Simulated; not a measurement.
How long does CCSD(T) take for C4H11AlS?

C4H11AlS (SMILES C[S][AlH][CH](C)C) has 17 atoms, and is taken here as neutral and with spin multiplicity 1. A run at the CCSD(T)/def2-SVP level (147 basis functions) finished in 23 s, on 4 threads of an Arm Neoverse V2.

Neighbour distances include: Al–S 2.19 Å, C–S 1.85 Å, Al–C 1.98 Å, C–C 1.54 Å. Single points, computed with an electronic-structure code. Each run used 4 threads of an Arm Neoverse V2.

Method   Basis                       Energy (hartree)  Correlation energy (hartree)  Wall time  Notes
MP2      def2-TZVPP (362 functions)  −798.40064        −0.96443                      8.4 s      14 frozen orbitals
CCSD(T)  def2-SVP (147 functions)    −797.92603        −0.88308                      23 s       14 frozen orbitals

No ratio is drawn from the two times, since the runs differ in settings.

Another geometry was used too. Neighbour distances include: Al–S 2.21 Å, C–S 1.83 Å, Al–C 2.01 Å, C–C 1.54 Å. Single point, run with an electronic-structure code. Settings: def2-SVP (147 functions); no search from other starts. r²SCAN-D4 took 2.0 s on 4 threads of an Arm Neoverse V2. Result: energy −799.22390 hartree.

The CCSD(T)/def2-SVP run was launched with:
    dft run input.yaml --threads 4 --pin off --max-ram 7830MiB --events-out events.jsonl --progress --plain --runs-dir runs

Times are wall-clock times, each measured once on a shared host, where other jobs can slow it. The program was a development build of December 2026, and later builds may differ in speed. Unless noted, its times include a search for a lower state from other starts. Results belong to these settings; their convergence is not shown here.
